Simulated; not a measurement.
# What PBEsol and r²SCAN cost for K3NaH4

The system is a crystal of composition K3NaH4. A run at the r²SCAN+rVV10 level (8 atoms, 6×6×6 k mesh) needed 4.8 s, on 4 threads of an Arm Neoverse V2.

Starting cell: 8 atoms, space group I-43m, edges of 6.027 Å, angles of 109.5°, 21.06 Å³ per atom. Relaxation of cell and atoms, computed with an electronic-structure code. Settings: plane waves to 420 eV with PAW; a 4×4×4 k mesh; no spin polarisation. PBEsol took 3.7 s on 4 threads of an Arm Neoverse V2. Result: relaxed volume 18.34 Å³/atom, gap 3.42 eV.

Another cell: 8 atoms, space group I-43m, edges of 5.755 Å, angles of 109.5°, 18.34 Å³ per atom. Single point with forces, stress and bands on a path, computed with an electronic-structure code. Settings: plane waves to 500 eV with PAW; a 6×6×6 k mesh; no spin polarisation. r²SCAN+rVV10 took 4.8 s on 4 threads of an Arm Neoverse V2. Result: gap 4.02 eV, pressure 0.0 GPa.

The r²SCAN+rVV10 run was launched with `dft run input.yaml --threads 4 --pin off --max-ram 4608MiB --backend cpu --events-out ev --progress --plain --runs-dir out`.

Each time is the wall time of a single run on a shared host, where other jobs can slow it. The times of the program are those of a development build of December 2026. Gaps are read on the k mesh, which can miss the band edges. Results belong to these settings; their convergence is not shown here.
